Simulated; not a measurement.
What PBE0 and CCSD(T) cost for AlGeSbHF

AlGeSbHF (SMILES [F][Al]1[GeH]=[Sb]1) has 5 atoms, and is taken here as neutral and with spin multiplicity 1. A run at the CCSD(T)/def2-SVP level (95 basis functions) finished in 11 s, on 1 thread of an Arm Neoverse V2. Every run below took under a minute.

Neighbour distances include: Ge–Sb 2.54 Å, Al–Sb 2.53 Å, Al–Ge 2.35 Å, Al–F 1.66 Å. Single points, computed with an electronic-structure code. Settings: core potential. Each one ran with 1 thread of an Arm Neoverse V2.

Method   Basis                       Energy (hartree)  Correlation energy (hartree)  HOMO–LUMO gap (eV)  Dipole (D)  Wall time  Notes
PBE0     def2-TZVPD (202 functions)  −2659.81334       –                             3.57                1.40        14 s       also forces
MP2      def2-TZVPP (185 functions)  −2657.60757       −0.90971                      –                   –           8.1 s      19 frozen orbitals
CCSD(T)  def2-SVP (95 functions)     −2656.82254       −0.61054                      –                   –           11 s       19 frozen orbitals

No ratio to PBE0/def2-TZVPD is drawn for MP2/def2-TZVPP or CCSD(T)/def2-SVP, since the runs differ in settings.

The CCSD(T)/def2-SVP run was launched with:
    dft run input.yaml --threads 1 --pin off --max-ram 2610MiB --events-out events.jsonl --progress --plain --runs-dir runs

Each time is the wall time of a single run on a shared host, where other jobs can slow it. The times of the program are those of a development build of December 2026. Unless noted, its times include a search for a lower state from other starts. The results hold for the settings shown, and need not be converged.
